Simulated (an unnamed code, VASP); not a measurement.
# How long does B3LYP take for TaN?

The system is a crystal of composition TaN. A relaxation of cell and atoms at the B3LYP level (2 atoms, 5×5×5 k mesh) finished in 41 s in the unnamed code, on one NVIDIA H100 GPU and 2 threads of an AMD EPYC 7R13 (Zen 3).

Starting cell: 2 atoms, space group P-6m2, edges of 2.938, 2.938 and 2.883 Å, angles of 90°, 90° and 120°, 10.78 Å³ per atom. Relaxations of cell and atoms, computed with the unnamed code. Settings: no spin polarisation.

| Method | Basis | k mesh | Relaxed volume (Å³/atom) | Gap (eV) | Wall time | Hardware |
| --- | --- | --- | --- | --- | --- | --- |
| PBE | PAW, 420 eV | 6×6×6 | 10.92 | none | 5.7 s | 1 thread, Arm Neoverse V1 |
| r²SCAN | PAW, 500 eV | 10×10×9 | 10.77 | none | 14 s | 2 threads, Intel Xeon Platinum 8259CL (Cascade Lake) |
| HF | PAW, 420 eV | 5×5×5 | 10.92 | none | 1.9 min | 2 threads, Arm Neoverse N1 |
| B3LYP | PAW, 420 eV | 5×5×5 | 10.99 | none | 41 s | 1 × NVIDIA H100 + 2 threads, AMD EPYC 7R13 (Zen 3) |
| HSE06 | PAW, 420 eV | 5×5×5 | 10.67 | none | 3.7 min | 1 × NVIDIA H100 + 2 threads, AMD EPYC 7R13 (Zen 3) |
| PBE0 | PAW, 420 eV | 5×5×5 | 10.68 | none | 2.1 min | 1 × NVIDIA H100 + 2 threads, AMD EPYC 7R13 (Zen 3) |

No ratio to PBE is drawn for the higher levels, since the runs differ in hardware and settings.

The cell is the same as at the start above. Single points with forces and stress, run with VASP 6.6.1. Settings: plane waves to 520 eV with PAW (N, Ta_pv); no spin polarisation. Each run used 1 MPI rank on an Intel Xeon Platinum 8259CL (Cascade Lake).

| Method | k mesh | Gap (eV) | Pressure (GPa) | Notes |
| --- | --- | --- | --- | --- |
| PBE | 12×12×10 | none | 5.4 | also field gradients |
| r²SCAN | 12×12×10 | none | 1.4 | also field gradients |
| HSE06 | 5×5×5 | none | −4.3 | also fields on a grid |

Each step of the HSE06 (VASP) run was launched with `mpirun -np 1 vasp_std > vasp.out`.

Each time is the wall time of a single run on a shared host, where other jobs can slow it. Other jobs may have used the GPU too. The unnamed code was a development build of December 2026, and later builds may differ in speed. The 5×5×5 mesh is coarse, and a denser one would cost more. The results hold for the settings shown, and need not be converged.
